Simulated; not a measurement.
The cost of calculations on C3H2NaO

C3H2NaO (SMILES [CH2]C#C[O][Na]) has 7 atoms, and is taken here as neutral and with spin multiplicity 2. A run at the CCSD(T)/def2-SVP level (81 basis functions) took 31 s, on 2 threads of an Intel Xeon at 2.5 GHz (Skylake/Cascade Lake). Every run below took under a minute.

Neighbour distances: Na–O 2.08 Å, C–O 1.24 Å, C–C 1.25 to 1.36 Å, C–H 1.10 Å. Single points, run with an electronic-structure code. Settings: unrestricted. Each one ran with 2 threads of an Intel Xeon at 2.5 GHz (Skylake/Cascade Lake).

Method   Basis                       Energy (hartree)  Correlation energy (hartree)  Wall time  Notes
MP2      def2-TZVPP (184 functions)  −352.32832        −0.83945                      26 s       5 frozen orbitals
CCSD(T)  def2-SVP (81 functions)     −351.80679        −0.59377                      31 s       5 frozen orbitals

No cost ratio is given, since the runs differ in settings.

Another geometry was used too. Neighbour distances: Na–O 1.96 Å, C–O 1.23 Å, C–C 1.24 to 1.34 Å, C–H 1.08 Å. Single point, run with an electronic-structure code. Settings: def2-SVP (81 functions); unrestricted; no search from other starts. r²SCAN-D4 took 5.1 s on 2 threads of an Intel Xeon at 2.5 GHz (Skylake/Cascade Lake). Result: energy −352.62771 hartree.

The CCSD(T)/def2-SVP run was launched with:
    dft run input.yaml --threads 2 --pin off --max-ram 4350MiB --events-out events.jsonl --progress --plain --runs-dir runs

Times are wall-clock times, each measured once on a host shared with other jobs, which makes it rough. The times of the program are those of a development build of December 2026. Unless noted, its times include a search for a lower state from other starts. The results hold for the settings shown, and need not be converged.
